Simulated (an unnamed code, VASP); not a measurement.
Timings for CsRh2As2: PBE, HSE06 and more

The system is a crystal of composition CsRh2As2. A run at the HSE06 level (5 atoms, 6×6×6 k mesh) needed 2.8 min in the unnamed code, on 4 threads of an Arm Neoverse V1.

Cell: 5 atoms, space group I4/mmm, edges of 7.921 Å, angles of 150.5°, 150.5° and 42.3°, 24.09 Å³ per atom. Single points with forces, stress, populations and fields on a grid, computed with the unnamed code. Settings: plane waves to 420 eV with PAW; a 6×6×6 k mesh; no spin polarisation. Each one ran with 4 threads of an Arm Neoverse V1.

Method   Gap (eV)  Pressure (GPa)  Largest force (eV/Å)  Wall time  Notes
PBE      none      0.8             0.040                 4.1 s
HSE06    none      −2.9            0.855                 2.8 min    also DOS
LC-ωPBE  none      −7.0            1.629                 9.3 min    also DOS

No ratio to PBE is drawn for HSE06 or LC-ωPBE, since the runs differ in settings.

Another cell: 5 atoms, space group I4/mmm, edges of 7.976 Å, angles of 150.8°, 150.8° and 41.8°, 24.09 Å³ per atom. Single point with forces and stress, run with VASP 6.6.1. Settings: plane waves to 550 eV with PAW (As, Cs_sv, Rh_pv); a 6×6×6 k mesh; no spin polarisation. r²SCAN result: no gap, pressure 0.0 GPa, largest force 0.041 eV/Å.

The HSE06 run was launched with:
    dft run input.yaml --threads 4 --pin off --max-ram 8192MiB --backend cpu --events-out ev --progress --plain --runs-dir out

Times are wall-clock times, each measured once on a host shared with other jobs, which makes it rough. The times of the unnamed code are those of a development build of December 2026. The results hold for the settings shown, and need not be converged.
